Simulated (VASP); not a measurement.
# The cost of calculations on RaTe

The system is a crystal of composition RaTe. A run at the HSE06 level (4 atoms, 4×4×4 k mesh) finished in 27 min in VASP, with 4 MPI ranks on an Intel Xeon Platinum 8488C (Sapphire Rapids).

Cell: 4 atoms, space group Cmcm, edges of 7.204, 7.204 and 5.594 Å, angles of 90°, 90° and 142.2°, 44.46 Å³ per atom. Single points with forces, stress and fields on a grid, run with VASP 6.6.1. Settings: no spin polarisation.
- PBE (plane waves to 500 eV with PAW (Ra_sv, Te); 6×6×4 shifted mesh): 2.1 min with 1 MPI rank on an AMD EPYC (Zen 5); gap 1.96 eV, pressure 0.0 GPa, largest force 0.004 eV/Å
- r²SCAN (plane waves to 550 eV with PAW (Ra_sv, Te); 6×6×4 mesh): 16 min with 1 MPI rank on an AMD EPYC (Zen 5); gap 2.05 eV, pressure 0.0 GPa, largest force 0.031 eV/Å
- HSE06 (plane waves to 400 eV with PAW (Ra_sv, Te); 4×4×4 mesh): 27 min with 4 MPI ranks on an Intel Xeon Platinum 8488C (Sapphire Rapids); gap 2.38 eV, pressure −0.5 GPa, largest force 0.009 eV/Å

No ratio to PBE is drawn for r²SCAN or HSE06, since the runs differ in hardware or settings. The times of r²SCAN and HSE06 include a first step with PBE, which took 3.3 min and 20 s.

Each step of the HSE06 run was launched with `mpirun -np 4 vasp_std > vasp.out`.

Times are wall-clock times, each measured once on a shared host, where other jobs can slow it. Gaps are read on the k mesh, which can miss the band edges. The results hold for the settings shown, and need not be converged.
